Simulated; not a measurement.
# The cost of calculations on Ge2P

Ge2P has 3 atoms, and is taken here with a charge of +1 and with spin multiplicity 1. A run at the CCSDT(Q)/cc-pVTZ level (120 basis functions) took 18 s, on one NVIDIA H100 GPU and 2 threads of an AMD EPYC 7R13 (Zen 3). Every run below took under five minutes.

Neighbour distances: Ge–Ge 2.63 Å, Ge–P 2.23 Å. Single points, run with an electronic-structure code. Settings: cc-pVTZ (120 functions).

| Method | Energy (hartree) | Correlation energy (hartree) | Wall time | Hardware | Notes |
| --- | --- | --- | --- | --- | --- |
| PBE | −4494.38064 | – | 31 s | 1 thread, AMD EPYC 7R13 (Zen 3) | unrestricted |
| r²SCAN | −4495.10275 | – | 2.3 min | 1 thread, AMD EPYC 7R13 (Zen 3) | unrestricted |
| HF | −4491.28998 | – | 48 s | 1 thread, AMD EPYC 7R13 (Zen 3) | unrestricted |
| B3LYP | −4495.26385 | – | 15 s | 1 thread, AMD EPYC 7R13 (Zen 3) | unrestricted |
| PBE0 | −4494.50105 | – | 16 s | 1 thread, AMD EPYC 7R13 (Zen 3) | unrestricted |
| ωB97M-V | −4494.91408 | – | 48 s | 1 thread, AMD EPYC 7R13 (Zen 3) | unrestricted |
| B2PLYP | −4494.21613 | – | 1.8 min | 1 thread, AMD EPYC 7R13 (Zen 3) | 33 frozen orbitals; unrestricted |
| RPA@PBE | −4491.76461 | −0.53337 | 38 s | 1 thread, AMD EPYC 7R13 (Zen 3) | 33 frozen orbitals; unrestricted |
| CCSD(T) | −4491.63225 | −0.34227 | 41 s | 1 × NVIDIA H100 + 2 threads, AMD EPYC 7R13 (Zen 3) | 33 frozen orbitals; unrestricted |
| CCSDT(Q) | −4491.63743 | −0.35223 | 18 s | 1 × NVIDIA H100 + 2 threads, AMD EPYC 7R13 (Zen 3) | 33 frozen orbitals |

No ratio to PBE is drawn for the higher levels, because of different hardware or settings or searches for a lower state. ⟨S²⟩ of the unrestricted determinant reaches 0.64, against 0.00 for a pure spin state. The T1 diagnostic reaches 0.087, so coupled cluster is less dependable here than usual.

The CCSDT(Q) run was launched with `dft run in.yaml --threads 2 --pin off --events-out ev --progress --plain --max-ram 24576MiB --backend cuda --devices 0, --max-vram 18GiB`.

Times are wall-clock times, each measured once on a host shared with other jobs, which makes it rough. Other jobs may have used the GPU too. The times of the program are those of a development build of December 2026. Unless noted, its times include a search for a lower state from other starts. Results belong to these settings; their convergence is not shown here.
